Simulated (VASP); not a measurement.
# Timings for PaIr: PBE, r²SCAN and more

The system is a crystal of composition PaIr. A run at the r²SCAN level (2 atoms, 10×10×10 k mesh) finished in 3.5 min in VASP, with 1 MPI rank on an Intel Xeon Platinum 8559C (Emerald Rapids). Every run below took under five minutes.

Cell: 2 atoms, space group Pm-3m, edges of 3.458 Å, angles of 90°, 20.67 Å³ per atom. Single points with populations, run with VASP 6.6.1. Settings: a 10×10×10 k mesh; spin-polarised.

| Method | Basis | Gap (eV) | Pressure (GPa) | Net moment (μB) | Wall time | Hardware | Notes |
| --- | --- | --- | --- | --- | --- | --- | --- |
| PBE | PAW (Ir, Pa), 500 eV | none | 0.3 | 0.00 | 64 s | 1 MPI rank, Intel Xeon |  |
| PBEsol | PAW (Ir, Pa), 500 eV | none | −6.3 | 0.00 | 65 s | 1 MPI rank, Intel Xeon |  |
| r²SCAN | PAW (Ir, Pa), 800 eV | none | −1.5 | 0.01 | 3.5 min | 1 MPI rank, Intel Xeon Platinum 8559C (Emerald Rapids) | also fields on a grid |

No ratio to PBE is drawn for r²SCAN, since the runs differ in hardware and settings. The time of r²SCAN includes a first step with PBE, which took 53 s.

Each step of the r²SCAN run was launched with `mpirun -np 1 vasp_std > vasp.out`.

Times are wall-clock times, each measured once on a shared host, where other jobs can slow it. Results belong to these settings; their convergence is not shown here.
